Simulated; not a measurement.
# CH2F2GaO at 4 levels of theory: results, times and hardware

CH2F2GaO (SMILES [CH2+][O][Ga]([F])[F]) has 7 atoms, and is taken here with a charge of +1 and with spin multiplicity 1. A run at the CCSD(T)/def2-SVP level (98 basis functions) finished in 11 s, on 1 thread of an Intel Xeon 6975P-C (Granite Rapids). Every run below took under a minute.

Neighbour distances: Ga–F 1.70 to 1.71 Å, Ga–O 1.97 Å, C–O 1.24 Å, C–H 1.10 Å. Single points, run with an electronic-structure code. Each one ran with 1 thread of an Intel Xeon 6975P-C (Granite Rapids).

| Method | Basis | Energy (hartree) | Correlation energy (hartree) | HOMO–LUMO gap (eV) | Wall time | Notes |
| --- | --- | --- | --- | --- | --- | --- |
| PBE0 | def2-TZVPD (229 functions) | −2238.41091 | – | 7.15 | 8.1 s | also forces |
| MP2 | def2-TZVPP (200 functions) | −2237.05631 | −1.08457 | – | 5.1 s | 13 frozen orbitals |
| CCSD(T) | def2-SVP (98 functions) | −2236.23177 | −0.90495 | – | 11 s | 13 frozen orbitals |

No ratio to PBE0/def2-TZVPD is drawn for MP2/def2-TZVPP or CCSD(T)/def2-SVP, since the runs differ in settings.

Another geometry was used too. Neighbour distances: Ga–F 1.73 to 1.75 Å, Ga–O 2.11 Å, C–O 1.21 Å, C–H 1.11 Å. Single point, run with an electronic-structure code. Settings: def2-SVP (98 functions); no search from other starts. r²SCAN-D4 took 1.5 s on 1 thread of an Intel Xeon 6975P-C (Granite Rapids). Result: energy −2238.18836 hartree, HOMO–LUMO gap 4.78 eV.

The CCSD(T)/def2-SVP run was launched with `dft run input.yaml --threads 1 --pin off --max-ram 2610MiB --events-out events.jsonl --progress --plain --runs-dir runs`.

Times are wall-clock times, each measured once on a host shared with other jobs, which makes it rough. The times of the program are those of a development build of December 2026. Unless noted, its times include a search for a lower state from other starts. Results belong to these settings; their convergence is not shown here.
